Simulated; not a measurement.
Timings for GeSi2H3S: HF and r²SCAN

GeSi2H3S has 7 atoms, and is taken here with a charge of +1 and with spin multiplicity 1. A run at the r²SCAN-D4/def2-SVP level (101 basis functions) needed 1.4 s, on 2 threads of an Intel Xeon 6975P-C (Granite Rapids). Every run below took under ten seconds.

Neighbour distances: Ge–Si 2.42 to 2.75 Å, Si–Si 2.22 Å, S–H 1.33 Å, Si–H 1.49 Å. No bond of normal length joins GeSi2H and H2S, which come within 3.12 Å. Single points, run with an electronic-structure code. Hardware for each run: 2 threads of an Intel Xeon 6975P-C (Granite Rapids).

Method     Basis                     Energy (hartree)  HOMO–LUMO gap (eV)  Wall time  Notes
r²SCAN-D4  def2-SVP (101 functions)  −3054.98330       1.44                1.4 s      no search from other starts
HF         STO-3G (48 functions)     −3017.51209       –                   0.56 s

No ratio is drawn from the two times, since the runs differ in settings.

The r²SCAN-D4/def2-SVP run was launched with:
    dft run input.yaml --threads 2 --pin off --max-ram 4350MiB --events-out events.jsonl --progress --plain --runs-dir runs

Each time is the wall time of a single run on a shared host, where other jobs can slow it. The program was a development build of December 2026, and later builds may differ in speed. Unless noted, its times include a search for a lower state from other starts. Results belong to these settings; their convergence is not shown here.
